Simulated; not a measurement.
# Timings for Li7H6: PBE, PBE0 and more

Li7H6 has 13 atoms, and is taken here with a charge of +1 and with spin multiplicity 3, which need not be its ground state. A run at the PBE0-D4/def2-TZVP level (134 basis functions) finished in 12 s, on 2 threads of an Arm Neoverse V2.

Neighbour distances: Li–Li 2.44 to 2.86 Å, Li–H 1.79 to 1.97 Å. Single points, run with an electronic-structure code. Settings: def2-TZVP (134 functions); unrestricted; no search from other starts. Each run used 2 threads of an Arm Neoverse V2.

| Method | Energy (hartree) | Wall time | Notes |
| --- | --- | --- | --- |
| PBE-D4 | −55.83777 | 6.0 s | started from an earlier run |
| r²SCAN-D4 | −55.96655 | 18 s | started from an earlier run |
| PBE0-D4 | −55.85874 | 12 s |  |

No ratio to PBE-D4 is drawn for r²SCAN-D4 or PBE0-D4, because of different settings or a start from an earlier run.

The PBE0-D4 run was launched with `dft run in.yaml --threads 2 --pin off --events-out ev --progress --plain --max-ram 4352MiB`.

Each time is the wall time of a single run on a host shared with other jobs, which makes it rough. The program was a development build of December 2026, and later builds may differ in speed. Results belong to these settings; their convergence is not shown here.
